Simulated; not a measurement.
# What PBE and PBE0 cost for SiSe2

SiSe2 has 3 atoms, and is taken here as neutral and with spin multiplicity 3, which need not be its ground state. A run at the PBE0-D4/def2-TZVP level (133 basis functions) needed 3.6 s, on 4 threads of an Arm Neoverse V2.

Neighbour distances: Se–Se 2.29 Å, Si–Se 2.35 Å. Single points, computed with an electronic-structure code. Settings: def2-TZVP (133 functions); unrestricted; no search from other starts. Hardware for each run: 4 threads of an Arm Neoverse V2.

| Method | Energy (hartree) | Wall time | Notes |
| --- | --- | --- | --- |
| PBE-D4 | −5091.73395 | 1.7 s | started from an earlier run |
| r²SCAN-D4 | −5092.53949 | 5.0 s | started from an earlier run |
| PBE0-D4 | −5091.90445 | 3.6 s |  |

No ratio to PBE-D4 is drawn for r²SCAN-D4 or PBE0-D4, because of different settings or a start from an earlier run.

The PBE0-D4 run was launched with `dft run in.yaml --threads 4 --pin off --events-out ev --progress --plain --max-ram 3916MiB`.

Times are wall-clock times, each measured once on a host shared with other jobs, which makes it rough. The program was a development build of December 2026, and later builds may differ in speed. The results hold for the settings shown, and need not be converged.
